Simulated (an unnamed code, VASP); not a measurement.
What r²SCAN cost for Cs2LiF3

The system is a crystal of composition Cs2LiF3. A relaxation of cell and atoms at the r²SCAN+rVV10 level (12 atoms, 6×6×4 k mesh) needed 2.2 min in the unnamed code, on 4 threads of an Arm Neoverse V1.

Starting cell: 12 atoms, space group Cmcm, edges of 10.818, 10.818 and 6.030 Å, angles of 90°, 90° and 159.9°, 20.18 Å³ per atom. Relaxation of cell and atoms, run with the unnamed code. Further output: fields on a grid. Settings: plane waves to 500 eV with PAW; a 6×6×4 k mesh; no spin polarisation. r²SCAN+rVV10 took 2.2 min on 4 threads of an Arm Neoverse V1. Result: relaxed volume 20.03 Å³/atom, gap 6.51 eV.

The cell is the same as at the start above. Single point with forces and stress, computed with VASP 6.6.1. Settings: plane waves to 750 eV with PAW (Cs_sv, F, Li_sv); a 6×6×4 k mesh; no spin polarisation; PBEsol. Result: gap 5.80 eV, pressure 0.0 GPa, largest force 0.028 eV/Å.

The r²SCAN+rVV10 run was launched with:
    dft run input.yaml --threads 4 --pin off --max-ram 4608MiB --backend cpu --events-out ev --progress --plain --runs-dir out

Each time is the wall time of a single run on a shared host, where other jobs can slow it. The times of the unnamed code are those of a development build of December 2026. Gaps are read on the k mesh, which can miss the band edges. Results belong to these settings; their convergence is not shown here.
